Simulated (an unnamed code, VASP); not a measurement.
# SnSeS at 2 levels of theory: results, times and hardware

The system is a crystal of composition SnSeS. A relaxation of cell and atoms at the r²SCAN+rVV10 level (6 atoms, 6×6×4 k mesh) took 33 min in VASP, with 1 MPI rank on an AMD EPYC (Zen 5).

Starting cell: 6 atoms, space group P6_3/mmc, edges of 4.564, 4.564 and 7.433 Å, angles of 90°, 90° and 120°, 22.35 Å³ per atom. Relaxation of cell and atoms, computed with VASP 6.6.1. Settings: plane waves to 550 eV with PAW (S, Se, Sn_d); a 6×6×4 k mesh; no spin polarisation. r²SCAN+rVV10 took 33 min with 1 MPI rank on an AMD EPYC (Zen 5). Result: relaxed volume 22.95 Å³/atom, no gap.

The time of r²SCAN+rVV10 includes a first relaxation with PBE, which took 3.8 min.

Starting cell: 6 atoms, space group P6_3/mmc, edges of 4.782, 4.782 and 8.151 Å, angles of 90°, 90° and 120°, 26.90 Å³ per atom. Relaxation of cell and atoms, computed with the unnamed code. Settings: plane waves to 420 eV with PAW; a 6×6×2 k mesh; no spin polarisation; PBE. Result: relaxed volume 23.66 Å³/atom, no gap.

Each step of the r²SCAN+rVV10 run was launched with `mpirun -np 1 vasp_std > vasp.out`.

Times are wall-clock times, each measured once on a host shared with other jobs, which makes it rough. The unnamed code was a development build of December 2026. The results hold for the settings shown, and need not be converged.
